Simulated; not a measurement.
# How long does B2PLYP take for Al2B?

Al2B has 3 atoms, and is taken here with a charge of +1 and with spin multiplicity 3, which need not be its ground state. A run at the B2PLYP/def2-QZVPP level (197 basis functions) took 87 s, on 1 thread of an Arm Neoverse V1. Every run below took under five minutes.

Neighbour distances: Al–Al 2.73 Å, Al–B 2.01 Å. Single points, computed with an electronic-structure code. Settings: def2-QZVPP (197 functions); unrestricted. Each one ran with 1 thread of an Arm Neoverse V1.

| Method | Energy (hartree) | Wall time | Notes |
| --- | --- | --- | --- |
| BLYP | −509.29763 | 1.7 min |  |
| PBE | −508.97322 | 67 s |  |
| B97M-V | −509.17115 | 4.1 min |  |
| r²SCAN | −509.20365 | 2.7 min |  |
| HF | −508.15897 | 73 s |  |
| B3LYP | −509.32730 | 72 s |  |
| PBE0 | −509.01444 | 61 s |  |
| ωB97M-V | −509.24144 | 2.0 min |  |
| B2PLYP | −509.02310 | 87 s | 11 frozen orbitals |

No ratio to PBE is drawn for the higher levels, because of searches for a lower state. ⟨S²⟩ of the unrestricted determinant reaches 2.44, against 2.00 for a pure spin state.

The B2PLYP run was launched with `dft run in.yaml --threads 1 --pin off --events-out ev --progress --plain --max-ram 2393MiB`.

Each time is the wall time of a single run on a host shared with other jobs, which makes it rough. The times of the program are those of a development build of December 2026. Unless noted, its times include a search for a lower state from other starts. Results belong to these settings; their convergence is not shown here.
